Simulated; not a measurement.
# How long does r²SCAN take for BGe2H4?

BGe2H4 (SMILES [GeH][BH][GeH2]) has 7 atoms, and is taken here as neutral and with spin multiplicity 2. A run at the r²SCAN-D4/def2-SVP level (98 basis functions) finished in 4.5 s, on 2 threads of an Arm Neoverse V2. Every run below took under ten seconds.

Neighbour distances: B–Ge 1.95 to 2.02 Å, Ge–H 1.54 to 1.61 Å, B–H 1.17 Å. Single points, run with an electronic-structure code. Settings: unrestricted. Hardware for each run: 2 threads of an Arm Neoverse V2.

| Method | Basis | Energy (hartree) | Wall time | Notes |
| --- | --- | --- | --- | --- |
| r²SCAN-D4 | def2-SVP (98 functions) | −4180.58129 | 4.5 s | no search from other starts |
| HF | STO-3G (45 functions) | −4130.07408 | 0.83 s |  |

No ratio is drawn from the two times, since the runs differ in settings. ⟨S²⟩ of the unrestricted determinant reaches 0.98, against 0.75 for a pure spin state.

The r²SCAN-D4/def2-SVP run was launched with `dft run input.yaml --threads 2 --pin off --max-ram 4350MiB --events-out events.jsonl --progress --plain --runs-dir runs`.

Each time is the wall time of a single run on a host shared with other jobs, which makes it rough. The times of the program are those of a development build of December 2026. Unless noted, its times include a search for a lower state from other starts. Results belong to these settings; their convergence is not shown here.
